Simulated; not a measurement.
The cost of calculations on C2H4AlN

C2H4AlN (SMILES N#C[CH2][AlH2]) has 8 atoms, and is taken here as neutral and with spin multiplicity 1. A run at the CCSD(T)/def2-TZVPP level (191 basis functions) finished in 30 s, on 2 threads of an Arm Neoverse V2. Every run below took under a minute.

Neighbour distances include: Al–C 1.99 Å, C–N 1.16 Å, C–C 1.44 Å, Al–H 1.58 Å. Single points, run with an electronic-structure code. Hardware for each run: 2 threads of an Arm Neoverse V2.

Method      Basis                       Energy (hartree)  Correlation energy (hartree)  HOMO–LUMO gap (eV)  Dipole (D)  Wall time  Notes
LDA         def2-TZVPP (191 functions)  −373.58353        –                             4.39                –           0.95 s
BLYP-D4     def2-TZVPP (191 functions)  −375.79806        –                             4.47                –           1.5 s
B97M-V      def2-TZVPP (191 functions)  −375.76820        –                             4.90                –           6.5 s
r²SCAN-D4   def2-TZVPP (191 functions)  −375.72021        –                             5.07                4.14        3.6 s      also forces
HSE06-D4    def2-TZVPP (191 functions)  −375.53819        –                             5.74                –           2.1 s
PBE0-D4     def2-TZVPP (191 functions)  −375.55198        –                             6.51                –           2.0 s
r²SCAN0-D4  def2-TZVPP (191 functions)  −375.69684        –                             6.86                –           3.4 s
PBE-QIDH    def2-TZVPP (191 functions)  −375.43896        –                             –                   –           3.8 s      8 frozen orbitals
MP2         def2-QZVPP (361 functions)  −375.11119        −0.62700                      –                   –           12 s       8 frozen orbitals
RPA@PBE     def2-TZVPP (191 functions)  −375.40390        −0.97502                      –                   –           3.7 s      8 frozen orbitals
CCSD(T)     def2-TZVPP (191 functions)  −375.11374        −0.64225                      –                   –           30 s       8 frozen orbitals

With matching settings and hardware, PBE-QIDH/def2-TZVPP took about 2.5 times as long as BLYP-D4/def2-TZVPP, RPA@PBE/def2-TZVPP about 2.4 times and CCSD(T)/def2-TZVPP about 20 times. No ratio to BLYP-D4/def2-TZVPP is drawn for r²SCAN-D4/def2-TZVPP or MP2/def2-QZVPP, since the runs differ in settings.

The CCSD(T)/def2-TZVPP run was launched with:
    dft run in.yaml --threads 2 --pin off --events-out ev --progress --plain --max-ram 4352MiB

Times are wall-clock times, each measured once on a shared host, where other jobs can slow it. The times of the program are those of a development build of December 2026. Unless noted, its times include a search for a lower state from other starts. Results belong to these settings; their convergence is not shown here.
